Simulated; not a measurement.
# What LDA and CCSD(T) cost for CH4NPSe

CH4NPSe (SMILES PNC=[Se]) has 8 atoms, and is taken here as neutral and with spin multiplicity 1. A run at the CCSD(T)/def2-TZVPP level (208 basis functions) needed 84 s, on 4 threads of an Arm Neoverse V2. Every run below took under five minutes.

Neighbour distances include: C–Se 1.78 Å, P–N 1.74 Å, C–N 1.34 Å, P–H 1.42 Å. Single points, computed with an electronic-structure code. Each run used 4 threads of an Arm Neoverse V2.

| Method | Basis | Energy (hartree) | Correlation energy (hartree) | HOMO–LUMO gap (eV) | Dipole (D) | Wall time | Notes |
| --- | --- | --- | --- | --- | --- | --- | --- |
| LDA | def2-TZVPP (208 functions) | −2832.71256 | – | 2.47 | – | 1.0 s |  |
| BLYP-D4 | def2-TZVPP (208 functions) | −2838.22631 | – | 2.48 | – | 1.7 s |  |
| B97M-V | def2-TZVPP (208 functions) | −2837.66956 | – | 2.98 | – | 7.5 s |  |
| r²SCAN-D4 | def2-TZVPP (208 functions) | −2838.11660 | – | 2.83 | 3.22 | 3.9 s | also forces |
| CAM-B3LYP-D4 | def2-TZVPP (208 functions) | −2838.29464 | – | 6.80 | – | 2.9 s |  |
| HSE06-D4 | def2-TZVPP (208 functions) | −2837.67803 | – | 3.69 | – | 2.7 s |  |
| PBE0-D4 | def2-TZVPP (208 functions) | −2837.68721 | – | 4.46 | – | 2.5 s |  |
| PBE-QIDH | def2-TZVPP (208 functions) | −2837.26093 | – | – | – | 4.7 s | 16 frozen orbitals |
| MP2 | def2-QZVPP (393 functions) | −2836.45434 | −1.13300 | – | – | 19 s | 16 frozen orbitals |
| RPA@PBE | def2-TZVPP (208 functions) | −2836.47086 | −1.27131 | – | – | 4.5 s | 16 frozen orbitals |
| CCSD(T) | def2-TZVPP (208 functions) | −2836.11895 | −0.85936 | – | – | 84 s | 16 frozen orbitals |

On like hardware and at like settings, PBE-QIDH/def2-TZVPP took about 4.7 times as long as LDA/def2-TZVPP, RPA@PBE/def2-TZVPP about 4.5 times and CCSD(T)/def2-TZVPP about 84 times. No ratio to LDA/def2-TZVPP is drawn for r²SCAN-D4/def2-TZVPP or MP2/def2-QZVPP, since the runs differ in settings.

The CCSD(T)/def2-TZVPP run was launched with `dft run in.yaml --threads 4 --pin off --events-out ev --progress --plain --max-ram 10444MiB`.

Each time is the wall time of a single run on a shared host, where other jobs can slow it. The program was a development build of December 2026, and later builds may differ in speed. Unless noted, its times include a search for a lower state from other starts. Results belong to these settings; their convergence is not shown here.
